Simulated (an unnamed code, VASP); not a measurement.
# Timings for ScAgSn: PBE and HSE06

The system is a crystal of composition ScAgSn. A run at the HSE06 level (6 atoms, 3×3×2 k mesh) needed 43 min in VASP, with 1 MPI rank on an AMD EPYC 7R13 (Zen 3).

Cell: 6 atoms, space group P6_3mc, edges of 4.596, 4.596 and 7.172 Å, angles of 90°, 90° and 120°, 21.87 Å³ per atom. Single point with forces and stress, run with VASP 6.6.1. Settings: plane waves to 400 eV with PAW (Ag, Sc_sv, Sn_d); a 3×3×2 k mesh; no spin polarisation. HSE06 took 43 min with 1 MPI rank on an AMD EPYC 7R13 (Zen 3). Result: no gap, pressure −1.5 GPa, largest force 0.252 eV/Å.

The time of HSE06 includes a first step with PBE, which took 47 s. A busy host probably lengthened the run of HSE06.

The starting cell is the same as above. Relaxation of cell and atoms, run with the unnamed code. Settings: plane waves to 420 eV with PAW; a 5×5×3 k mesh; no spin polarisation; PBE. Result: relaxed volume 21.79 Å³/atom.

Each step of the HSE06 run was launched with `mpirun -np 1 vasp_std > vasp.out`.

Each time is the wall time of a single run on a shared host, where other jobs can slow it. The 3×3×2 mesh is coarse, and a denser one would cost more. Results belong to these settings; their convergence is not shown here.
